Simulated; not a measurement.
# KSrCO3F: results and run times by method

The system is a crystal of composition KSrCO3F. A run at the HSE06 level (7 atoms, 6×6×6 k mesh) needed 57 s, on one NVIDIA H100 GPU and 2 threads of an AMD EPYC 7R13 (Zen 3). Every run below took under five minutes.

Cell: 7 atoms, space group P-6m2, edges of 5.246, 5.246 and 4.710 Å, angles of 90°, 90° and 120°, 16.04 Å³ per atom. Single points with forces, stress and bands on a path, run with an electronic-structure code. Settings: a 6×6×6 k mesh; no spin polarisation.
- PBE (plane waves to 420 eV with PAW): 6.0 s on 2 threads of an Arm Neoverse V1; gap 4.19 eV, pressure 2.6 GPa, largest force 0.483 eV/Å
- r²SCAN (plane waves to 500 eV with PAW): 12 s on 2 threads of an AMD EPYC 7R13 (Zen 3); gap 4.72 eV, pressure 0.0 GPa, largest force 0.000 eV/Å
- HSE06 (plane waves to 420 eV with PAW): 57 s on one NVIDIA H100 GPU and 2 threads of an AMD EPYC 7R13 (Zen 3); gap 5.91 eV, pressure −0.2 GPa, largest force 0.512 eV/Å
- PBE0 (plane waves to 420 eV with PAW): 60 s on one NVIDIA H100 GPU and 2 threads of an AMD EPYC 7R13 (Zen 3); gap 6.67 eV, pressure −0.2 GPa, largest force 0.513 eV/Å

No ratio to PBE is drawn for r²SCAN, HSE06 or PBE0, since the runs differ in hardware or settings. From PBE to HSE06 the gap goes from 4.19 to 5.91 eV.

Starting cell: 7 atoms, space group P-6m2, edges of 5.321, 5.321 and 4.757 Å, angles of 90°, 90° and 120°, 16.67 Å³ per atom. Relaxation of cell and atoms, run with an electronic-structure code. Settings: plane waves to 500 eV with PAW; a 6×6×6 k mesh; no spin polarisation. r²SCAN took 44 s on 2 threads of an AMD EPYC 7R13 (Zen 3). Result: relaxed volume 16.04 Å³/atom, gap 4.72 eV.

The r²SCAN (relaxation) run was launched with `dft run input.yaml --threads 2 --pin off --max-ram 18432MiB --backend cpu --events-out ev --progress --plain --runs-dir out`.

Each time is the wall time of a single run on a host shared with other jobs, which makes it rough. Other jobs may have used the GPU too. The program was a development build of December 2026, and later builds may differ in speed. Gaps are read on the k mesh, which can miss the band edges. Results belong to these settings; their convergence is not shown here.
